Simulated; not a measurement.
# What r²SCAN and PBE0 cost for AlSiH7O4

AlSiH7O4 (SMILES [OH][Al-]([OH])([OH2+])[O][SiH3]) has 13 atoms, and is taken here as neutral and with spin multiplicity 3, which need not be its ground state. A run at the PBE0/def2-SVPD level (196 basis functions) finished in 38 s, on 2 threads of an Intel Xeon Platinum 8488C (Sapphire Rapids). Every run below took under a minute.

Neighbour distances: Si–O 1.64 Å, Al–O 1.71 to 1.97 Å, Si–H 1.50 Å, O–H 0.96 to 0.98 Å. Single point, run with an electronic-structure code. Settings: def2-SVPD (196 functions); unrestricted. PBE0 took 38 s on 2 threads of an Intel Xeon Platinum 8488C (Sapphire Rapids). Result: energy −836.10053 hartree.

Another geometry was used too. Neighbour distances: Si–O 1.60 Å, Al–O 1.66 to 1.99 Å, Si–H 1.47 Å, O–H 0.94 to 0.96 Å. Single point, run with an electronic-structure code. Settings: def2-SVP (127 functions); unrestricted; no search from other starts. r²SCAN-D4 took 6.3 s on 2 threads of an Arm Neoverse V2. Result: energy −836.41743 hartree.

The PBE0/def2-SVPD run was launched with `dft run input.yaml --threads 2 --pin off --max-ram 6090MiB --events-out events.jsonl --progress --plain --runs-dir runs`.

Times are wall-clock times, each measured once on a shared host, where other jobs can slow it. The times of the program are those of a development build of December 2026. Unless noted, its times include a search for a lower state from other starts. The results hold for the settings shown, and need not be converged.
